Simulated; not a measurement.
The cost of calculations on MnCo3C

The system is a crystal of composition MnCo3C. A run at the r²SCAN level (5 atoms, 10×10×10 k mesh) took 32 s, on 1 thread of an Arm Neoverse V1. Every run below took under a minute.

Cell: 5 atoms, space group Pm-3m, edges of 3.754 Å, angles of 90°, 10.58 Å³ per atom. Single points with forces, stress and fields on a grid, run with an electronic-structure code. Settings: a 10×10×10 k mesh; no spin polarisation. Each run used 1 thread of an Arm Neoverse V1.

Method  Basis        Gap (eV)  Pressure (GPa)  Wall time
PBE     PAW, 420 eV  none      −11.3           11 s
r²SCAN  PAW, 500 eV  none      −17.5           32 s

No cost ratio is given, since the runs differ in settings.

The r²SCAN run was launched with:
    dft run input.yaml --threads 1 --pin off --max-ram 2560MiB --backend cpu --events-out ev --progress --plain --runs-dir out

Each time is the wall time of a single run on a shared host, where other jobs can slow it. The program was a development build of December 2026, and later builds may differ in speed. Results belong to these settings; their convergence is not shown here.
